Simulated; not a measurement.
# CH5BCaGe: results and run times by method

CH5BCaGe has 9 atoms, and is taken here as neutral and with spin multiplicity 1. A run at the r²SCAN-D4/def2-SVP level (109 basis functions) finished in 3.6 s, on 2 threads of an Intel Xeon at 2.7 GHz. Every run below took under ten seconds.

Neighbour distances include: Ca–Ge 2.78 Å, Ge–C 2.09 Å, Ca–C 2.74 Å, Ca–B 2.52 Å. Single points, run with an electronic-structure code. Each run used 2 threads of an Intel Xeon at 2.7 GHz.
- r²SCAN-D4 (def2-SVP, 109 functions; no search from other starts): 3.6 s; energy −2819.95128 hartree
- HF (STO-3G, 46 functions): 0.49 s; energy −2786.13857 hartree

No ratio is drawn from the two times, since the runs differ in settings.

The r²SCAN-D4/def2-SVP run was launched with `dft run input.yaml --threads 2 --pin off --max-ram 4350MiB --events-out events.jsonl --progress --plain --runs-dir runs`.

Each time is the wall time of a single run on a shared host, where other jobs can slow it. The times of the program are those of a development build of December 2026. Unless noted, its times include a search for a lower state from other starts. Results belong to these settings; their convergence is not shown here.
